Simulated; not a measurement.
# Timings for Sc2Si16N24: PBEsol and HSE06

The system is a supercell of composition Sc2Si16N24. A run at the HSE06 level (42 atoms, 1×1×1 shifted k mesh) took 2.1 min, on 7 threads of an Arm Neoverse V2.

Starting cell: 42 atoms, edges of 7.625, 7.625 and 8.731 Å, angles of 90°, 90° and 120°, 10.47 Å³ per atom. Relaxation of the atoms, run with an electronic-structure code. Further output: populations. Settings: plane waves to 420 eV with PAW; a 1×1×1 shifted k mesh; no spin polarisation; symmetry off. PBEsol took 37 s on 7 threads of an Arm Neoverse V2. Result: gap 0.20 eV.

Cell: 42 atoms, edges of 7.625, 7.625 and 8.731 Å, angles of 90°, 90° and 120°, 10.47 Å³ per atom. Its atoms' positions may differ from those above. Single point with forces, populations and analysis of states, run with an electronic-structure code. Settings: plane waves to 420 eV with PAW; a 1×1×1 shifted k mesh; spin-polarised; symmetry off. HSE06 took 2.1 min on 7 threads of an Arm Neoverse V2. Result: gap 0.85 eV, largest force 0.633 eV/Å.

At one k point in this cell, the results of HSE06 may be off. The forces show that the atoms are well away from equilibrium.

The HSE06 run was launched with `dft run in.yaml --threads 7 --pin off --max-ram 13300MiB --runs-dir r --events-out ev --progress --plain`.

Times are wall-clock times, each measured once on a shared host, where other jobs can slow it. The program was a development build of December 2026, and later builds may differ in speed. With spin, its times can include a search for a lower state. Gaps lie between the cell's highest filled and lowest empty level on the k mesh. The 1×1×1 mesh is coarse, and a denser one would cost more. Some runs may not have reached the lowest state. The results hold for the settings shown, and need not be converged.
